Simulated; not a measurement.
What PBE and HSE06 cost for Ca3SnO

The system is a crystal of composition Ca3SnO. A run at the HSE06 level (5 atoms, 6×6×6 k mesh) finished in 31 min, on 4 threads of an AMD EPYC (Zen 3).

Cell: 5 atoms, space group Pm-3m, edges of 4.844 Å, angles of 90°, 22.73 Å³ per atom. Single points, computed with an electronic-structure code. Settings: no spin polarisation.

Method  Basis        k mesh  Gap (eV)  Pressure (GPa)  Wall time  Hardware                                               Notes
PBE     PAW, 420 eV  8×8×8   none      0.0             3.1 s      2 threads, Intel Xeon 6975P-C (Granite Rapids)         also forces and stress
r²SCAN  PAW, 500 eV  8×8×8   0.17      –               22 s       1 thread, Intel Xeon Platinum 8488C (Sapphire Rapids)  started from an earlier run; also bands on a path
HSE06   PAW, 420 eV  6×6×6   0.40      −0.6            31 min     4 threads, AMD EPYC (Zen 3)                            also forces, stress, bands on a path, DOS, populations and fields on a grid

No ratio to PBE is drawn for r²SCAN or HSE06, since the runs differ in hardware and settings.

Starting cell: 5 atoms, space group Pm-3m, edges of 4.843 Å, angles of 90°, 22.71 Å³ per atom. Relaxations of cell and atoms, computed with an electronic-structure code. Settings: a 6×6×6 k mesh; no spin polarisation. Hardware for each run: 4 threads of an Arm Neoverse V2.

Method  Basis        Relaxed volume (Å³/atom)  Gap (eV)  Wall time  Notes
LDA     PAW, 420 eV  20.83                     none      5.0 s
r²SCAN  PAW, 500 eV  22.36                     0.14      8.3 s      also fields on a grid

No ratio is drawn from the two times, since the runs differ in settings.

The HSE06 run was launched with:
    dft run input.yaml --threads 4 --pin off --max-ram 10240MiB --backend cpu --events-out ev --progress --plain --runs-dir out

Each time is the wall time of a single run on a host shared with other jobs, which makes it rough. The times of the program are those of a development build of December 2026. Gaps are read on the k mesh, which can miss the band edges. The results hold for the settings shown, and need not be converged.
